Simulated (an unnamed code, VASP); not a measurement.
What r²SCAN cost for Na2GeI4

The system is a crystal of composition Na2GeI4. A relaxation of cell and atoms at the r²SCAN+rVV10 level (7 atoms, 4×4×6 k mesh) needed 63 s in the unnamed code, on 4 threads of an Arm Neoverse V2.

Starting cell: 7 atoms, space group Cmmm, edges of 7.805, 7.805 and 4.343 Å, angles of 90°, 90° and 108.4°, 35.86 Å³ per atom. Relaxation of cell and atoms, run with the unnamed code. Settings: plane waves to 500 eV with PAW; a 4×4×6 k mesh; no spin polarisation. r²SCAN+rVV10 took 63 s on 4 threads of an Arm Neoverse V2. Result: relaxed volume 35.35 Å³/atom, gap 2.68 eV.

The cell is the same as at the start above. Single point with forces and stress, computed with VASP 6.6.1. Settings: plane waves to 500 eV with PAW (Ge_d, I, Na_pv); a 4×4×6 k mesh; no spin polarisation; PBEsol. Result: gap 2.41 eV, pressure 0.0 GPa, largest force 0.007 eV/Å.

The r²SCAN+rVV10 run was launched with:
    dft run input.yaml --threads 4 --pin off --max-ram 4608MiB --backend cpu --events-out ev --progress --plain --runs-dir out

Times are wall-clock times, each measured once on a host shared with other jobs, which makes it rough. The times of the unnamed code are those of a development build of December 2026. Gaps are read on the k mesh, which can miss the band edges. Results belong to these settings; their convergence is not shown here.
